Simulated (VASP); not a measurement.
# As: results and run times by method

The system is a crystal of composition As. A run at the r²SCAN level (8 atoms, 4×4×4 k mesh) took 1.7 min in VASP, with 1 MPI rank on an AMD EPYC 9R45 (Zen 5).

Cell: 8 atoms, space group Pm-3n, edges of 5.432 Å, angles of 90°, 20.03 Å³ per atom. Single points, computed with VASP 6.6.1. Settings: plane waves to 520 eV with PAW (As); a 4×4×4 k mesh; no spin polarisation.
- PBE (also fields on a grid): 51 s with 1 MPI rank on an Intel Xeon Platinum 8259CL (Cascade Lake); no gap, pressure −1.4 GPa
- PBEsol (also fields on a grid): 34 s with 1 MPI rank on an Intel Xeon Platinum 8259CL (Cascade Lake); no gap, pressure −5.0 GPa
- r²SCAN: 1.7 min with 1 MPI rank on an AMD EPYC 9R45 (Zen 5); no gap, pressure −2.3 GPa

No ratio to PBE is drawn for r²SCAN, since the runs differ in hardware and settings. The time of r²SCAN includes a first step with PBE, which took 18 s.

Each step of the r²SCAN run was launched with `mpirun -np 1 vasp_std > vasp.out`.

Each time is the wall time of a single run on a shared host, where other jobs can slow it. The results hold for the settings shown, and need not be converged.
